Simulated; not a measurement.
# C5H10OSi: results and run times by method

C5H10OSi (SMILES C=CC1OCC1[SiH3]) has 17 atoms, and is taken here as neutral and with spin multiplicity 1. A run at the CCSD(T)/def2-SVP level (152 basis functions) needed 95 s, on 2 threads of an Intel Xeon at 2.5 GHz (Skylake/Cascade Lake).

Neighbour distances include: Si–C 1.88 Å, C–O 1.42 Å, C–C 1.33 to 1.55 Å, Si–H 1.50 Å. Single points, run with an electronic-structure code. Each one ran with 2 threads of an Intel Xeon at 2.5 GHz (Skylake/Cascade Lake).
- MP2 (def2-TZVPP, 368 functions; 11 frozen orbitals): 49 s; energy −560.18395 hartree, correlation energy −1.18377 hartree
- CCSD(T) (def2-SVP, 152 functions; 11 frozen orbitals): 95 s; energy −559.66455 hartree, correlation energy −1.07094 hartree

No cost ratio is given, since the runs differ in settings.

Another geometry was used too. Neighbour distances include: Si–C 1.90 Å, C–O 1.42 to 1.43 Å, C–C 1.32 to 1.55 Å, Si–H 1.46 to 1.47 Å. Single point, computed with an electronic-structure code. Settings: def2-SVP (152 functions); no search from other starts. r²SCAN-D4 took 6.0 s on 2 threads of an Intel Xeon at 2.5 GHz (Skylake/Cascade Lake). Result: energy −560.71153 hartree, HOMO–LUMO gap 5.32 eV.

The CCSD(T)/def2-SVP run was launched with `dft run input.yaml --threads 2 --pin off --max-ram 5220MiB --events-out events.jsonl --progress --plain --runs-dir runs`.

Each time is the wall time of a single run on a host shared with other jobs, which makes it rough. The program was a development build of December 2026, and later builds may differ in speed. Unless noted, its times include a search for a lower state from other starts. Results belong to these settings; their convergence is not shown here.
